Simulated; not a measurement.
# How long does r²SCAN take for CH2GeN?

CH2GeN has 5 atoms, and is taken here with a charge of −1 and with spin multiplicity 1. A run at the r²SCAN-D4/def2-SVPD level (94 basis functions) needed 1.5 s, on 2 threads of an Arm Neoverse V1.

Neighbour distances: Ge–N 1.99 Å, Ge–C 1.92 Å, C–N 1.27 Å, C–H 1.10 Å. No bond of normal length joins CHGeN and H, which come within 2.02 Å. Single points, run with an electronic-structure code. Hardware for each run: 2 threads of an Arm Neoverse V1.
- r²SCAN-D4 (def2-SVPD, 94 functions; no search from other starts): 1.5 s; energy −2170.62397 hartree
- HF (STO-3G, 30 functions): 0.12 s; energy −2143.77062 hartree

No cost ratio is given, since the runs differ in settings.

The r²SCAN-D4/def2-SVPD run was launched with `dft run input.yaml --threads 2 --pin off --max-ram 4350MiB --events-out events.jsonl --progress --plain --runs-dir runs`.

Times are wall-clock times, each measured once on a host shared with other jobs, which makes it rough. The times of the program are those of a development build of December 2026. Unless noted, its times include a search for a lower state from other starts. The results hold for the settings shown, and need not be converged.
